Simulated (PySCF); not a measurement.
# The cost of calculations on C2H5O3S

C2H5O3S (SMILES O[S+]1OCCO1) has 11 atoms, and is taken here with a charge of +1 and with spin multiplicity 1. A run at the PBE0-D3(BJ)/def2-TZVP level (222 basis functions) finished in 9.7 s in PySCF, on 1 thread of an Arm Neoverse V1.

Neighbour distances include: S–O 1.58 to 1.59 Å, C–O 1.46 Å, C–C 1.52 Å, O–H 0.98 Å. Single points, computed with PySCF 2.14.0 (with in-house routines). Settings: def2-TZVP (222 functions); density fitting. Each run used 1 thread of an Arm Neoverse V1.

| Method | Energy (hartree) | HOMO–LUMO gap (eV) | Wall time |
| --- | --- | --- | --- |
| TPSS-D3(BJ) | −702.99024 | 5.54 | 35 s |
| PBE0-D3(BJ) | −702.45068 | 7.92 | 9.7 s |

No cost ratio is given, since the runs differ in settings.

Each time is the wall time of a single run on a host shared with other jobs, which makes it rough. The results hold for the settings shown, and need not be converged.
